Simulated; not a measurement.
# Si24HO47: results and run times by method

The system is a supercell of composition Si24HO47 with a charge of −1 per cell. A run at the HSE06 level (72 atoms, 1×1×1 k mesh) finished in 5.8 s, on one NVIDIA H100 GPU and 4 threads of an AMD EPYC 7R13 (Zen 3), building on an earlier run. Every run below took under ten seconds.

Cell: 72 atoms, edges of 10.042, 10.042 and 11.019 Å, angles of 90°, 90° and 120°, 13.36 Å³ per atom. Single points with forces, run with an electronic-structure code. Settings: a 1×1×1 k mesh; no spin polarisation. Each run used one NVIDIA H100 GPU and 4 threads of an AMD EPYC 7R13 (Zen 3).

| Method | Basis | Gap (eV) | Largest force (eV/Å) | Wall time | Notes |
| --- | --- | --- | --- | --- | --- |
| PBE | PAW (an earlier set), 420 eV | 3.17 | 0.030 | 1.9 s | started from an earlier run |
| r²SCAN | PAW (an earlier set), 500 eV | 3.60 | 0.419 | 2.1 s |  |
| HSE06 | PAW (an earlier set), 420 eV | 4.45 | 0.483 | 5.8 s | started from an earlier run; also populations and analysis of states |

No ratio to PBE is drawn for r²SCAN or HSE06, since the runs differ in settings. From PBE to HSE06 the gap goes from 3.17 to 4.45 eV.

Each time is the wall time of a single run on a host shared with other jobs, which makes it rough. Other jobs may have used the GPU too. The times of the program are those of a development build of December 2026. Gaps lie between the cell's highest filled and lowest empty level on the k mesh. The 1×1×1 mesh is coarse, and a denser one would cost more. The results hold for the settings shown, and need not be converged.
